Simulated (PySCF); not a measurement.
# How long does PBE0 take for C3H8FNOSi?

C3H8FNOSi (SMILES C=N[SiH](F)OCC) has 15 atoms, and is taken here as neutral and with spin multiplicity 1. An NMR calculation at the PBE0/6-311+G(2d,p) level (245 basis functions) finished in 64 s in PySCF, on 1 thread of an Arm Neoverse N1.

Neighbour distances include: Si–F 1.61 Å, Si–O 1.61 Å, Si–N 1.72 Å, C–O 1.40 Å. NMR calculations, run with PySCF 2.14.0 (with in-house routines). Settings: density fitting. Hardware for each run: 1 thread of an Arm Neoverse N1.

| Method | Basis | Mean C shielding (ppm) | Mean H shielding (ppm) | HOMO–LUMO gap (eV) | Wall time |
| --- | --- | --- | --- | --- | --- |
| LDA | 6-31G* (118 functions) | 113.3 | 27.37 | 3.59 | 25 s |
| PBE0 | 6-311+G(2d,p) (245 functions) | 104.8 | 27.55 | 6.13 | 64 s |

No ratio is drawn from the two times, since the runs differ in settings.

Each time is the wall time of a single run on a host shared with other jobs, which makes it rough. Results belong to these settings; their convergence is not shown here.
